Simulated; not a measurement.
# What PBEsol and r²SCAN cost for Pb8Se5S3

The system is a periodic cell of composition Pb8Se5S3. A run at the r²SCAN level (64 atoms, 1×1×1 shifted k mesh) needed 10 s, on one NVIDIA H100 GPU and 4 threads of an AMD EPYC 7R13 (Zen 3). Every run below took under a minute.

Cell: 64 atoms, space group P1, edges of 12.052 Å, angles of 90°, 27.35 Å³ per atom. Single point with forces, populations and analysis of states, run with an electronic-structure code. Settings: plane waves to 500 eV with PAW; a 1×1×1 shifted k mesh; no spin polarisation; symmetry off. r²SCAN took 10 s on one NVIDIA H100 GPU and 4 threads of an AMD EPYC 7R13 (Zen 3). Result: gap 1.66 eV, largest force 0.023 eV/Å.

Starting cell: 64 atoms, space group P1, edges of 12.048 Å, angles of 90°, 27.33 Å³ per atom. Relaxation of the atoms and part of the cell, computed with an electronic-structure code. Further output: populations and fields on a grid. Settings: plane waves to 420 eV with PAW; a 1×1×1 shifted k mesh; no spin polarisation; symmetry off. PBEsol took 13 s on one NVIDIA H100 GPU and 4 threads of an AMD EPYC 7R13 (Zen 3). Result: relaxed volume 27.35 Å³/atom, gap 1.39 eV.

The r²SCAN run was launched with `dft run in.yaml --threads 4 --pin off --max-ram 42750MiB --runs-dir r --events-out ev --progress --plain --backend cuda --devices 0, --max-vram 37GiB`.

Times are wall-clock times, each measured once on a host shared with other jobs, which makes it rough. Other jobs may have used the GPU too. The times of the program are those of a development build of December 2026. Gaps are read on the k mesh, which can miss the band edges. The results hold for the settings shown, and need not be converged.
